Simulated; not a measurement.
The cost of calculations on Ru3

Ru3 has 3 atoms, and is taken here with a charge of +1 and with spin multiplicity 4, which need not be its ground state. A run at the RPA@PBE/def2-TZVP level (120 basis functions) needed 12 s, on 4 threads of an Intel Xeon at 2.5 GHz, building on an earlier run.

Neighbour distances: Ru–Ru 2.23 to 2.43 Å. Single points, computed with an electronic-structure code. Settings: def2-TZVP (120 functions); unrestricted; no search from other starts; core potential; started from an earlier run. Hardware for each run: 4 threads of an Intel Xeon at 2.5 GHz.

Method     Energy (hartree)  Correlation energy (hartree)  Wall time  Notes
LDA        −283.88783        –                             5.0 s
PBE-D4     −284.47718        –                             10 s
r²SCAN-D4  −284.49673        –                             23 s
HF         −282.09801        –                             22 s
B3LYP-D4   −284.45282        –                             16 s
HSE06-D4   −284.31276        –                             15 s
ωB97X-V    −284.16769        –                             70 s
RPA@PBE    −283.79784        −1.99664                      12 s       no frozen orbitals

No ratio to PBE-D4 is drawn for the higher levels, because of a start from an earlier run. ⟨S²⟩ of the unrestricted determinant reaches 6.77, against 3.75 for a pure spin state.

The RPA@PBE run was launched with:
    dft run in.yaml --threads 4 --pin off --events-out ev --progress --plain --max-ram 3916MiB

Times are wall-clock times, each measured once on a shared host, where other jobs can slow it. The program was a development build of December 2026, and later builds may differ in speed. Results belong to these settings; their convergence is not shown here.
